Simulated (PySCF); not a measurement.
# C7H10NO: results and run times by method

C7H10NO (SMILES C[n+]1cocc1C1CC1) has 19 atoms, and is taken here with a charge of +1 and with spin multiplicity 1. An NMR calculation at the PBE0/pcSseg-1 level (203 basis functions) took 88 s in PySCF, on 1 thread of an Intel Xeon at 2.5 GHz.

Neighbour distances: C–O 1.30 to 1.36 Å, C–N 1.31 to 1.45 Å, C–C 1.36 to 1.52 Å, C–H 1.09 to 1.10 Å. TDDFT calculation with polarisability, computed with PySCF 2.14.0 (with in-house routines). Settings: def2-SVPD (263 functions); density fitting; continuum solvent, chloroform. ωB97X-D (6 singlets) took 2.4 min on 1 thread of an Intel Xeon at 2.5 GHz. Result: lowest singlet excitation 5.85 eV, HOMO–LUMO gap 10.06 eV.

The geometry is the same as above. NMR calculation with field gradients, run with PySCF 2.14.0 (with in-house routines). Settings: pcSseg-1 (203 functions); density fitting; continuum solvent, chloroform. PBE0 took 88 s on 1 thread of an Intel Xeon at 2.5 GHz. Result: mean C shielding 112.2 ppm, mean H shielding 27.68 ppm, HOMO–LUMO gap 6.49 eV.

Each time is the wall time of a single run on a shared host, where other jobs can slow it. Results belong to these settings; their convergence is not shown here.
